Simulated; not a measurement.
# Ga2H4S2F2 at 2 levels of theory: results, times and hardware

Ga2H4S2F2 (SMILES [F][GaH2-][SH+][Ga-]([F])=[SH+]) has 10 atoms, and is taken here as neutral and with spin multiplicity 1. A run at the r²SCAN-D4/def2-SVP level (148 basis functions) needed 3.9 s, on 2 threads of an Arm Neoverse V2. Every run below took under ten seconds.

Neighbour distances: Ga–S 2.22 to 2.52 Å, Ga–F 1.76 to 1.78 Å, Ga–H 1.53 to 1.58 Å, S–H 1.34 Å. Single points, computed with an electronic-structure code. Each run used 2 threads of an Arm Neoverse V2.
- r²SCAN-D4 (def2-SVP, 148 functions; no search from other starts): 3.9 s; energy −4847.30115 hartree, HOMO–LUMO gap 4.33 eV
- HF (STO-3G, 68 functions): 0.66 s; energy −4786.58831 hartree

No ratio is drawn from the two times, since the runs differ in settings.

The r²SCAN-D4/def2-SVP run was launched with `dft run input.yaml --threads 2 --pin off --max-ram 6090MiB --events-out events.jsonl --progress --plain --runs-dir runs`.

Times are wall-clock times, each measured once on a shared host, where other jobs can slow it. The program was a development build of December 2026, and later builds may differ in speed. Unless noted, its times include a search for a lower state from other starts. Results belong to these settings; their convergence is not shown here.
